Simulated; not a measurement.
# How long does PBE0 take for KCl?

KCl has 2 atoms, and is taken here with a charge of −1 and with spin multiplicity 2. A run at the PBE0-D4/def2-SVPD level (54 basis functions) took 4.0 s, on 2 threads of an Intel Xeon at 2.7 GHz. Every run below took under ten seconds.

Neighbour distances: K–Cl 2.84 Å. Single points, run with an electronic-structure code. Settings: unrestricted. Hardware for each run: 2 threads of an Intel Xeon at 2.7 GHz.

| Method | Basis | Energy (hartree) | Wall time | Notes |
| --- | --- | --- | --- | --- |
| LDA | def2-TZVPPD | −1057.01181 | 2.4 s |  |
| PBE-D4 | def2-TZVPPD | −1059.83217 | 3.0 s |  |
| r²SCAN-D4 | def2-TZVPPD | −1060.17045 | 8.2 s |  |
| B3LYP-D4 | def2-TZVPPD | −1060.27296 | 4.1 s |  |
| PBE0-D4 | def2-SVPD (54 functions) | −1059.69393 | 4.0 s |  |
| ωB97M-V | def2-TZVPPD | −1060.18261 | 5.5 s |  |
| B2PLYP | def2-TZVPPD | −1059.95948 | 2.7 s | 10 frozen orbitals |

No ratio to PBE-D4/def2-TZVPPD is drawn for the higher levels, because of different settings or searches for a lower state.

The PBE0-D4/def2-SVPD run was launched with `dft run input.yaml --threads 2 --pin off --max-ram 5120MiB --backend cpu --events-out ev --progress --plain --runs-dir out`.

Each time is the wall time of a single run on a shared host, where other jobs can slow it. The program was a development build of December 2026, and later builds may differ in speed. Unless noted, its times include a search for a lower state from other starts. The results hold for the settings shown, and need not be converged.
